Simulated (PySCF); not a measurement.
# How long does PBE0 take for C6H7F?

C6H7F (SMILES C=CC=CC(=C)F) has 14 atoms, and is taken here as neutral and with spin multiplicity 1. An NMR calculation at the PBE0/pcSseg-1 level (154 basis functions) took 25 s in PySCF, on 1 thread of an Intel Xeon Platinum 8259CL (Cascade Lake). Every run below took under a minute.

Neighbour distances: C–F 1.36 Å, C–C 1.33 to 1.44 Å, C–H 1.07 to 1.08 Å. NMR calculations, computed with PySCF 2.14.0 (with in-house routines). Settings: pcSseg-1 (154 functions); density fitting. Each one ran with 1 thread of an Intel Xeon Platinum 8259CL (Cascade Lake).

| Method | Mean C shielding (ppm) | Mean H shielding (ppm) | HOMO–LUMO gap (eV) | Wall time | Notes |
| --- | --- | --- | --- | --- | --- |
| CAM-B3LYP | 45.6 | 26.01 | 7.08 | 25 s |  |
| PBE0 | 50.3 | 25.91 | 4.86 | 25 s | also field gradients and a triplet excitation |

No cost ratio is given, since the runs differ in settings.

Times are wall-clock times, each measured once on a shared host, where other jobs can slow it. Results belong to these settings; their convergence is not shown here.
